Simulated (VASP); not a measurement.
# The cost of calculations on PtIn2Te2Se2

The system is an interface cell of composition PtIn2Te2Se2. A run at the HSE06 level (7 atoms, 6×6×1 k mesh) needed 46 min in VASP, with 4 MPI ranks on an Intel Xeon Platinum 8488C (Sapphire Rapids).

Cell: 7 atoms, edges of 3.954, 3.954 and 26.340 Å, angles of 90°, 90° and 120°. Single points with forces and stress, run with VASP 6.6.1. Settings: plane waves to 400 eV with PAW (In_d, Pt, Se, Te); no spin polarisation.

| Method | k mesh | Gap (eV) | Largest force (eV/Å) | Wall time | Hardware | Notes |
| --- | --- | --- | --- | --- | --- | --- |
| PBEsol | 12×12×1 | 0.66 | 0.066 | 12 min | 1 MPI rank, Intel Xeon Platinum 8259CL (Cascade Lake) | also fields on a grid |
| HSE06 | 6×6×1 | 1.18 | 0.245 | 46 min | 4 MPI ranks, Intel Xeon Platinum 8488C (Sapphire Rapids) |  |

No cost ratio is given, since the runs differ in hardware and settings. The time of HSE06 includes a first step with PBE, which took 35 s.

Each step of the HSE06 run was launched with `mpirun -np 4 vasp_std > vasp.out`.

Each time is the wall time of a single run on a host shared with other jobs, which makes it rough. Gaps lie between the cell's highest filled and lowest empty level on the k mesh. The results hold for the settings shown, and need not be converged.
